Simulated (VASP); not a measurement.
What PBE and r²SCAN cost for BeAlH5

The system is a crystal of composition BeAlH5. A run at the r²SCAN level (14 atoms, 6×7×5 k mesh) needed 9.1 min in VASP, with 1 MPI rank on an Intel Xeon Platinum 8488C (Sapphire Rapids).

Cell: 14 atoms, space group P2_1, edges of 4.770, 4.306 and 6.254 Å, angles of 90°, 90.6° and 90°, 9.18 Å³ per atom. Single points with forces, stress and field gradients, run with VASP 6.6.1. Settings: plane waves to 520 eV with PAW (Al, Be, H); a 6×7×5 k mesh; no spin polarisation. Each one ran with 1 MPI rank on an Intel Xeon Platinum 8488C (Sapphire Rapids).

Method  Gap (eV)  Pressure (GPa)  Largest force (eV/Å)  Wall time
PBE     3.21      0.0             0.027                 4.1 min
r²SCAN  3.86      −1.4            0.116                 9.1 min

No cost ratio is given, since the runs differ in settings. The gap is 0.65 eV wider with r²SCAN than with PBE. The time of r²SCAN includes a first step with PBE, which took 2.4 min.

Each step of the r²SCAN run was launched with:
    mpirun -np 1 vasp_std > vasp.out

Each time is the wall time of a single run on a shared host, where other jobs can slow it. Gaps are read on the k mesh, which can miss the band edges. The results hold for the settings shown, and need not be converged.
